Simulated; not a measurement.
# How long does CCSD(T) take for PtS2?

PtS2 has 3 atoms, and is taken here as neutral and with spin multiplicity 1. A run at the CCSD(T)/def2-TZVPP level (140 basis functions) took 12 s, on 4 threads of an Arm Neoverse V2, building on an earlier run.

Neighbour distances: Pt–S 2.25 Å, S–S 2.05 Å. Single points, computed with an electronic-structure code. Settings: no search from other starts; core potential; started from an earlier run. Each one ran with 4 threads of an Arm Neoverse V2.

| Method | Basis | Energy (hartree) | Correlation energy (hartree) | HOMO–LUMO gap (eV) | Dipole (D) | Wall time | Notes |
| --- | --- | --- | --- | --- | --- | --- | --- |
| PBE-D4 | def2-TZVP (114 functions) | −915.46990 | – | 0.04 | 2.62 | 0.85 s | also forces |
| r²SCAN-D4 | def2-TZVP (114 functions) | −915.74813 | – | 0.29 | – | 1.9 s |  |
| HSE06-D4 | def2-TZVP (114 functions) | −915.45376 | – | 1.28 | – | 0.90 s |  |
| LC-ωPBE | def2-TZVP (114 functions) | −915.51616 | – | 6.72 | – | 1.4 s |  |
| PBE0-D4 | def2-TZVP (114 functions) | −915.46814 | – | 2.04 | – | 1.5 s |  |
| CCSD(T) | def2-TZVPP (140 functions) | −914.46594 | −0.97671 | – | – | 12 s | 10 frozen orbitals |

No ratio to PBE-D4/def2-TZVP is drawn for the higher levels, since the runs differ in settings.

The CCSD(T)/def2-TZVPP run was launched with `dft run in.yaml --threads 4 --pin off --events-out ev --progress --plain --max-ram 3916MiB`.

Times are wall-clock times, each measured once on a shared host, where other jobs can slow it. The program was a development build of December 2026, and later builds may differ in speed. The results hold for the settings shown, and need not be converged.
